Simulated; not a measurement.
# LiLaSe2: results and run times by method

The system is a crystal of composition LiLaSe2. A run at the HSE06 level (8 atoms, 4×4×4 k mesh) needed 2.9 min, on one NVIDIA H100 GPU and 2 threads of an AMD EPYC 7R13 (Zen 3). Every run below took under five minutes.

Cell: 8 atoms, space group I4_1/amd, edges of 7.359 Å, angles of 132.2°, 132.2° and 69.9°, 26.80 Å³ per atom. Single points with forces, stress and bands on a path, run with an electronic-structure code. Settings: no spin polarisation.

| Method | Basis | k mesh | Gap (eV) | Pressure (GPa) | Largest force (eV/Å) | Wall time | Hardware | Notes |
| --- | --- | --- | --- | --- | --- | --- | --- | --- |
| PBE | PAW, 420 eV | 6×6×6 | 1.83 | 0.1 | 0.010 | 15 s | 2 threads, AMD EPYC 7R13 (Zen 3) |  |
| r²SCAN | PAW, 500 eV | 6×6×6 | 2.19 | 0.0 | 0.000 | 21 s | 2 threads, AMD EPYC 7R13 (Zen 3) | also fields on a grid |
| HSE06 | PAW, 420 eV | 4×4×4 | 2.55 | −0.4 | 0.031 | 2.9 min | 1 × NVIDIA H100 + 2 threads, AMD EPYC 7R13 (Zen 3) |  |
| PBE0 | PAW, 420 eV | 4×4×4 | 3.23 | −0.4 | 0.027 | 2.4 min | 1 × NVIDIA H100 + 2 threads, AMD EPYC 7R13 (Zen 3) |  |

No ratio to PBE is drawn for r²SCAN, HSE06 or PBE0, since the runs differ in hardware or settings.

Starting cell: 8 atoms, space group I4_1/amd, edges of 7.361 Å, angles of 132.2°, 132.2° and 69.9°, 26.85 Å³ per atom. Relaxation of cell and atoms, computed with an electronic-structure code. Further output: fields on a grid. Settings: plane waves to 500 eV with PAW; a 6×6×6 k mesh; no spin polarisation. r²SCAN took 66 s on 2 threads of an AMD EPYC 7R13 (Zen 3). Result: relaxed volume 26.80 Å³/atom, gap 2.19 eV.

The r²SCAN (relaxation) run was launched with `dft run input.yaml --threads 2 --pin off --max-ram 20275MiB --backend cpu --events-out ev --progress --plain --runs-dir out`.

Times are wall-clock times, each measured once on a shared host, where other jobs can slow it. Other jobs may have used the GPU too. The program was a development build of December 2026, and later builds may differ in speed. Gaps are read on the k mesh, which can miss the band edges. The results hold for the settings shown, and need not be converged.
